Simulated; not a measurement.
# Cs8Pb8BiI23 at 2 levels of theory: results, times and hardware

The system is a supercell of composition Cs8Pb8BiI23. A run at the HSE06 level (40 atoms, 1×1×1 shifted k mesh) needed 97 s, on one NVIDIA H100 GPU and 4 threads of an AMD EPYC 7R13 (Zen 3).

Cell: 40 atoms, edges of 12.510 Å, angles of 90°, 48.95 Å³ per atom. Single points with forces, populations and analysis of states, computed with an electronic-structure code. Settings: a 1×1×1 shifted k mesh; spin-polarised; symmetry off.
- r²SCAN (plane waves to 500 eV with PAW): 6.0 min on 4 threads of an AMD EPYC 7R13 (Zen 3); gap 1.15 eV, largest force 0.064 eV/Å, net moment 2.00 μB
- HSE06 (plane waves to 420 eV with PAW): 97 s on one NVIDIA H100 GPU and 4 threads of an AMD EPYC 7R13 (Zen 3); largest force 0.055 eV/Å

No cost ratio is given, since the runs differ in hardware and settings. At one k point in this cell, the results of HSE06 may be off.

The HSE06 run was launched with `dft run in.yaml --threads 4 --pin off --max-ram 42750MiB --runs-dir r --events-out ev --progress --plain --backend cuda --devices 0, --max-vram 37GiB`.

Times are wall-clock times, each measured once on a shared host, where other jobs can slow it. Other jobs may have used the GPU too. The times of the program are those of a development build of December 2026. With spin, its times can include a search for a lower state. Gaps lie between the cell's highest filled and lowest empty level on the k mesh. The results hold for the settings shown, and need not be converged.
